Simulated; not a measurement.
# What r²SCAN and CCSD(T) cost for CH3AlFO2

CH3AlFO2 (SMILES O[CH+][O][AlH][F]) has 8 atoms, and is taken here with a charge of +1 and with spin multiplicity 1. A run at the CCSD(T)/def2-SVP level (89 basis functions) took 5.1 s, on 2 threads of an Arm Neoverse V1. Every run below took under ten seconds.

Neighbour distances include: Al–F 1.68 Å, Al–O 1.82 Å, C–O 1.26 to 1.27 Å, Al–H 1.54 Å. Single points, computed with an electronic-structure code. Hardware for each run: 2 threads of an Arm Neoverse V1.

| Method | Basis | Energy (hartree) | Correlation energy (hartree) | Wall time | Notes |
| --- | --- | --- | --- | --- | --- |
| MP2 | def2-TZVPP (208 functions) | −531.64531 | −0.92987 | 3.9 s | 9 frozen orbitals |
| CCSD(T) | def2-SVP (89 functions) | −531.04101 | −0.76907 | 5.1 s | 9 frozen orbitals |

No cost ratio is given, since the runs differ in settings.

Another geometry was used too. Neighbour distances include: Al–F 1.63 Å, Al–O 1.77 Å, C–O 1.25 Å, Al–H 1.48 Å. Single point, run with an electronic-structure code. Settings: def2-SVP (89 functions); no search from other starts. r²SCAN-D4 took 1.5 s on 2 threads of an Arm Neoverse V1. Result: energy −532.00313 hartree.

The CCSD(T)/def2-SVP run was launched with `dft run input.yaml --threads 2 --pin off --max-ram 4350MiB --events-out events.jsonl --progress --plain --runs-dir runs`.

Times are wall-clock times, each measured once on a host shared with other jobs, which makes it rough. The program was a development build of December 2026, and later builds may differ in speed. Unless noted, its times include a search for a lower state from other starts. Results belong to these settings; their convergence is not shown here.
